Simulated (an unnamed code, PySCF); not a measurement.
| atom | x (Å) | y (Å) | z (Å) |
| --- | --- | --- | --- |
| O | -0.6824 | 0.2778 | -0.7823 |
| O | 0.3021 | 1.1395 | -0.7532 |
| H | 0.1186 | 1.7766 | -1.4680 |

Geometry: PBE0-D4/def2-TZVP.

Method: PBE0/def2-SVP (PySCF 2.14).

[The picture that belongs here is missing.]

HO$_{2}$ (doublet). One frontier orbital at ±0.3 Å⁻³ᐟ² (yellow and cyan are the two phases), seen across its widest extent.

Which orbital is it: HOMO (β) or LUMO (β)?

The HOMO (β), at −7.74 eV. By Hirshfeld shares it lies mainly on O1 (75 %) and O2 (20 %); it is symmetric in the molecular plane (an in-plane orbital: σ, lone-pair or in-plane π type).

Time and hardware: the run behind this (3 atoms in its input) took 1 s (wall time) on 2 threads (processor not recorded). The program was a development build of the unnamed code.
